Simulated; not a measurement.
# C3H6CuNS: results and run times by method

C3H6CuNS has 12 atoms, and is taken here with a charge of +1 and with spin multiplicity 2. A run at the CCSD(T)/def2-SVP level (135 basis functions) finished in 87 s, on 4 threads of an Arm Neoverse V2, building on an earlier run. Every run below took under five minutes.

Neighbour distances include: Cu–S 2.13 Å, Cu–N 1.82 Å, C–S 1.84 Å, C–N 1.17 Å. Single points, run with an electronic-structure code. Settings: unrestricted; no search from other starts. Hardware for each run: 4 threads of an Arm Neoverse V2.
- PBE-D4 (def2-TZVP, 242 functions; started from an earlier run): 5.5 s; energy −2210.64260 hartree
- HSE06-D4 (def2-TZVP, 242 functions; started from an earlier run): 11 s; energy −2210.65486 hartree
- PBE0-D4 (def2-TZVP, 242 functions): 12 s; energy −2210.67520 hartree
- CCSD(T) (def2-SVP, 135 functions; 18 frozen orbitals; started from an earlier run): 87 s; energy −2208.39610 hartree, correlation energy −1.05043 hartree

No ratio to PBE-D4/def2-TZVP is drawn for HSE06-D4/def2-TZVP, PBE0-D4/def2-TZVP or CCSD(T)/def2-SVP, because of different settings or a start from an earlier run.

The CCSD(T)/def2-SVP run was launched with `dft run in.yaml --threads 4 --pin off --events-out ev --progress --plain --max-ram 4787MiB`.

Times are wall-clock times, each measured once on a host shared with other jobs, which makes it rough. The times of the program are those of a development build of December 2026. The results hold for the settings shown, and need not be converged.
